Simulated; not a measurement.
What PBE and PBE0 cost for K2H2S2

K2H2S2 has 6 atoms, and is taken here as neutral and with spin multiplicity 3, which need not be its ground state. A run at the PBE0-D4/def2-TZVP level (152 basis functions) needed 13 s, on 4 threads of an Arm Neoverse V1. Every run below took under a minute.

Neighbour distances: K–K 4.00 Å, K–S 3.02 Å, S–H 1.35 Å. Single points, computed with an electronic-structure code. Settings: def2-TZVP (152 functions); unrestricted; no search from other starts. Hardware for each run: 4 threads of an Arm Neoverse V1.

Method     Energy (hartree)  Wall time  Notes
PBE-D4     −1996.69664       9.0 s      started from an earlier run
r²SCAN-D4  −1997.34013       21 s       started from an earlier run
PBE0-D4    −1996.84396       13 s

No ratio to PBE-D4 is drawn for r²SCAN-D4 or PBE0-D4, because of different settings or a start from an earlier run.

The PBE0-D4 run was launched with:
    dft run in.yaml --threads 4 --pin off --events-out ev --progress --plain --max-ram 3916MiB

Times are wall-clock times, each measured once on a shared host, where other jobs can slow it. The program was a development build of December 2026, and later builds may differ in speed. The results hold for the settings shown, and need not be converged.
